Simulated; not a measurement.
# How long does HSE06 take for Hf15CuSi16O64?

The system is a supercell of composition Hf15CuSi16O64 with a charge of −2 per cell. A run at the HSE06 level (96 atoms, 1×1×1 k mesh) needed 45 s, on one NVIDIA H100 GPU and 4 threads of an AMD EPYC 7R13 (Zen 3), building on an earlier run.

Cell: 96 atoms, edges of 11.159 Å, angles of 106.9°, 106.9° and 114.8°, 11.07 Å³ per atom. Single points with forces, run with an electronic-structure code. Settings: a 1×1×1 k mesh; spin-polarised; total moment held. Hardware for each run: one NVIDIA H100 GPU and 4 threads of an AMD EPYC 7R13 (Zen 3).

| Method | Basis | Gap (eV) | Largest force (eV/Å) | Net moment (μB) | Wall time | Notes |
| --- | --- | --- | --- | --- | --- | --- |
| PBE | PAW (an earlier set), 420 eV | 0.49 | 0.008 | 1.00 | 3.3 s | started from an earlier run |
| r²SCAN | PAW (an earlier set), 500 eV | 1.27 | 0.340 | 1.00 | 5.7 s |  |
| HSE06 | PAW (an earlier set), 420 eV | 3.94 | 0.481 | 1.00 | 45 s | started from an earlier run; also populations, field gradients and analysis of states |

No ratio to PBE is drawn for r²SCAN or HSE06, since the runs differ in settings. From PBE to HSE06 the gap goes from 0.49 to 3.94 eV.

Times are wall-clock times, each measured once on a shared host, where other jobs can slow it. Other jobs may have used the GPU too. The program was a development build of December 2026, and later builds may differ in speed. With spin, its times can include a search for a lower state. Gaps lie between the cell's highest filled and lowest empty level on the k mesh. The 1×1×1 mesh is coarse, and a denser one would cost more. Results belong to these settings; their convergence is not shown here.
